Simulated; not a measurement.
# Cu3S2 at 9 levels of theory: results, times and hardware

Cu3S2 has 5 atoms, and is taken here as neutral and with spin multiplicity 2. A run at the CCSD(T)/def2-SVP level (129 basis functions) finished in 45 s, on 4 threads of an Arm Neoverse V1, building on an earlier run. Every run below took under a minute.

Neighbour distances: Cu–Cu 2.42 Å, Cu–S 2.26 Å. Single points, run with an electronic-structure code. Settings: unrestricted; no search from other starts. Each run used 4 threads of an Arm Neoverse V1.

| Method | Basis | Energy (hartree) | Correlation energy (hartree) | Wall time | Notes |
| --- | --- | --- | --- | --- | --- |
| LDA | def2-TZVP (209 functions) | −5707.16995 | – | 3.2 s | started from an earlier run |
| PBE-D4 | def2-TZVP (209 functions) | −5717.09471 | – | 7.0 s | started from an earlier run; also forces |
| B97M-V | def2-TZVP (209 functions) | −5716.91814 | – | 23 s | started from an earlier run |
| r²SCAN-D4 | def2-TZVP (209 functions) | −5718.06170 | – | 19 s | started from an earlier run |
| HF | STO-3G (72 functions) | −5647.90228 | – | 18 s |  |
| BHLYP-D4 | def2-TZVP (209 functions) | −5717.92384 | – | 15 s | started from an earlier run |
| PBE0-D4 | def2-TZVP (209 functions) | −5717.12451 | – | 13 s | started from an earlier run |
| MP2 | def2-TZVP (209 functions) | −5713.65053 | −1.68330 | 13 s | 37 frozen orbitals; started from an earlier run |
| CCSD(T) | def2-SVP (129 functions) | −5712.20366 | −1.19099 | 45 s | 37 frozen orbitals; started from an earlier run |

No ratio to PBE-D4/def2-TZVP is drawn for the higher levels, since the runs differ in settings. ⟨S²⟩ of the unrestricted determinant reaches 5.64, against 0.75 for a pure spin state.

The CCSD(T)/def2-SVP run was launched with `dft run in.yaml --threads 4 --pin off --events-out ev --progress --plain --max-ram 4787MiB`.

Each time is the wall time of a single run on a shared host, where other jobs can slow it. The times of the program are those of a development build of December 2026. The results hold for the settings shown, and need not be converged.
